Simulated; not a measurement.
# What HF and r²SCAN cost for C4H10AlB

C4H10AlB has 16 atoms, and is taken here as neutral and with spin multiplicity 1. A run at the r²SCAN-D4/def2-SVP level (138 basis functions) needed 1.9 s, on 4 threads of an Arm Neoverse V1. Every run below took under ten seconds.

Neighbour distances include: Al–C 2.09 Å, Al–B 2.30 Å, C–C 1.33 to 1.49 Å, B–C 1.52 Å. Single points, computed with an electronic-structure code. Each one ran with 4 threads of an Arm Neoverse V1.
- r²SCAN-D4 (def2-SVP, 138 functions; no search from other starts): 1.9 s; energy −425.30270 hartree
- HF (STO-3G, 44 functions): 0.16 s; energy −418.76827 hartree

No cost ratio is given, since the runs differ in settings.

The r²SCAN-D4/def2-SVP run was launched with `dft run input.yaml --threads 4 --pin off --max-ram 7830MiB --events-out events.jsonl --progress --plain --runs-dir runs`.

Times are wall-clock times, each measured once on a host shared with other jobs, which makes it rough. The program was a development build of December 2026, and later builds may differ in speed. Unless noted, its times include a search for a lower state from other starts. The results hold for the settings shown, and need not be converged.
